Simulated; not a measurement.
How long does CCSD(T) take for C3H8GeOSi?

C3H8GeOSi (SMILES CC#C[SiH2][O][GeH3]) has 14 atoms, and is taken here as neutral and with spin multiplicity 1. A run at the CCSD(T)/def2-SVP level (146 basis functions) finished in 21 s, on 4 threads of an Intel Xeon Platinum 8259CL (Cascade Lake). Every run below took under a minute.

Neighbour distances include: Ge–O 1.79 Å, Si–O 1.66 Å, Si–C 1.84 Å, C–C 1.22 to 1.46 Å. Single points, computed with an electronic-structure code. Each run used 4 threads of an Intel Xeon Platinum 8259CL (Cascade Lake).

Method   Basis                       Energy (hartree)  Correlation energy (hartree)  Wall time  Notes
MP2      def2-TZVPP (326 functions)  −2558.62891       −1.08832                      8.7 s      18 frozen orbitals
CCSD(T)  def2-SVP (146 functions)    −2557.92532       −0.98267                      21 s       18 frozen orbitals

No ratio is drawn from the two times, since the runs differ in settings.

Another geometry was used too. Neighbour distances include: Ge–O 1.73 Å, Si–O 1.63 Å, Si–C 1.85 Å, C–C 1.21 to 1.45 Å. Single point, run with an electronic-structure code. Settings: def2-SVP (146 functions); no search from other starts. r²SCAN-D4 took 1.4 s on 4 threads of an Intel Xeon Platinum 8259CL (Cascade Lake). Result: energy −2560.20432 hartree.

The CCSD(T)/def2-SVP run was launched with:
    dft run input.yaml --threads 4 --pin off --max-ram 7830MiB --events-out events.jsonl --progress --plain --runs-dir runs

Each time is the wall time of a single run on a host shared with other jobs, which makes it rough. The times of the program are those of a development build of December 2026. Unless noted, its times include a search for a lower state from other starts. Results belong to these settings; their convergence is not shown here.
